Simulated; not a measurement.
What PBE and r²SCAN cost for NaNiO2

The system is a crystal of composition NaNiO2. A run at the r²SCAN+U level (8 atoms, 10×10×4 k mesh) took 4.4 min, on 2 threads of an Intel Xeon.

Cell: 8 atoms, space group C2/c, edges of 2.964, 2.971 and 10.697 Å, angles of 91.1°, 91.2° and 118.4°, 10.35 Å³ per atom. Single points with forces, stress, Bader charges, populations and fields on a grid, computed with an electronic-structure code. Settings: plane waves to 500 eV with PAW; a 10×10×4 k mesh; spin-polarised. Each run used 2 threads of an Intel Xeon.

Method    Gap (eV)  Pressure (GPa)  Largest force (eV/Å)  Net moment (μB)  Wall time  Notes
PBE+U     none      2.6             0.220                 2.00             2.7 min    U = 6.2 eV on Ni
r²SCAN+U  none      0.1             0.349                 2.00             4.4 min    U = 6.2 eV on Ni

No ratio is drawn from the two times, since the runs differ in settings.

The r²SCAN+U run was launched with:
    dft run input.yaml --threads 2 --pin off --max-ram 4096MiB --backend cpu --events-out ev --progress --plain --runs-dir out

Times are wall-clock times, each measured once on a host shared with other jobs, which makes it rough. The program was a development build of December 2026, and later builds may differ in speed. With spin, its times can include a search for a lower state. Results belong to these settings; their convergence is not shown here.
